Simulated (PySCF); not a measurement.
# C6H10Si: results and run times by method

C6H10Si (SMILES C=CC1[SiH2]C1C=C) has 17 atoms, and is taken here as neutral and with spin multiplicity 1. An NMR calculation at the PBE0/pcSseg-1 level (176 basis functions) needed 23 s in PySCF, on 1 thread of an Arm Neoverse V1.

Neighbour distances: Si–C 1.90 Å, C–C 1.33 to 1.54 Å, Si–H 1.45 Å, C–H 1.08 Å. NMR calculations with field gradients, run with PySCF 2.14.0 (with in-house routines). Settings: density fitting. Each run used 1 thread of an Arm Neoverse V1.
- PBE0 (pcSseg-1, 176 functions): 23 s; mean C shielding 90.9 ppm, mean H shielding 27.38 ppm, HOMO–LUMO gap 5.83 eV
- ωB97X (3-21G, 87 functions): 8.5 s; mean C shielding 128.6 ppm, mean H shielding 28.90 ppm, HOMO–LUMO gap 10.39 eV

No cost ratio is given, since the runs differ in settings.

Times are wall-clock times, each measured once on a host shared with other jobs, which makes it rough. Results belong to these settings; their convergence is not shown here.
